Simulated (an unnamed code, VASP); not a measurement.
# The cost of calculations on CsPtAs

The system is a crystal of composition CsPtAs. A relaxation of cell and atoms at the r²SCAN+rVV10 level (6 atoms, 6×6×4 k mesh) needed 9.1 min in the unnamed code, on 2 threads of an AMD EPYC (Zen 3).

Starting cell: 6 atoms, space group P4/nmm, edges of 4.541, 4.541 and 8.472 Å, angles of 90°, 29.12 Å³ per atom. Relaxation of cell and atoms, run with the unnamed code. Settings: plane waves to 500 eV with PAW; a 6×6×4 k mesh; no spin polarisation. r²SCAN+rVV10 took 9.1 min on 2 threads of an AMD EPYC (Zen 3). Result: relaxed volume 28.10 Å³/atom, no gap.

Starting cell: 6 atoms, space group P1, edges of 4.841, 4.798 and 7.275 Å, angles of 90.3°, 91.5° and 90.9°, 28.15 Å³ per atom. Relaxation of cell and atoms, run with VASP 6.6.1. Settings: plane waves to 500 eV with PAW (As, Cs_sv, Pt); a 4×4×4 k mesh; no spin polarisation; PBEsol, with 1 MPI rank on an AMD EPYC (Zen 5). Result: relaxed volume 27.44 Å³/atom, gap 0.16 eV.

The r²SCAN+rVV10 run was launched with `dft run input.yaml --threads 2 --pin off --max-ram 2211MiB --backend cpu --events-out ev --progress --plain --runs-dir out`.

Times are wall-clock times, each measured once on a host shared with other jobs, which makes it rough. The times of the unnamed code are those of a development build of December 2026. Gaps are read on the k mesh, which can miss the band edges. Results belong to these settings; their convergence is not shown here.
